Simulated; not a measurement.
The cost of calculations on C4H5NOS

C4H5NOS (SMILES N=C1CC(O)=CS1) has 12 atoms, and is taken here as neutral and with spin multiplicity 1. A run at the CCSD(T)/def2-SVP level (127 basis functions) needed 37 s, on 2 threads of an Arm Neoverse V1. Every run below took under a minute.

Neighbour distances include: C–S 1.77 to 1.79 Å, C–O 1.35 Å, C–N 1.27 Å, C–C 1.35 to 1.52 Å. Single points, run with an electronic-structure code. Each one ran with 2 threads of an Arm Neoverse V1.

Method   Basis                       Energy (hartree)  Correlation energy (hartree)  Wall time  Notes
MP2      def2-TZVPP (298 functions)  −682.55254        −1.24368                      17 s       11 frozen orbitals
CCSD(T)  def2-SVP (127 functions)    −681.92452        −1.08636                      37 s       11 frozen orbitals

No ratio is drawn from the two times, since the runs differ in settings.

Another geometry was used too. Neighbour distances include: C–S 1.76 Å, C–O 1.36 Å, C–N 1.26 Å, C–C 1.33 to 1.51 Å. Single point, computed with an electronic-structure code. Settings: def2-SVP (127 functions); no search from other starts. r²SCAN-D4 took 3.9 s on 2 threads of an Arm Neoverse V1. Result: energy −683.04778 hartree, HOMO–LUMO gap 3.87 eV.

The CCSD(T)/def2-SVP run was launched with:
    dft run input.yaml --threads 2 --pin off --max-ram 5220MiB --events-out events.jsonl --progress --plain --runs-dir runs

Each time is the wall time of a single run on a shared host, where other jobs can slow it. The program was a development build of December 2026, and later builds may differ in speed. Unless noted, its times include a search for a lower state from other starts. The results hold for the settings shown, and need not be converged.
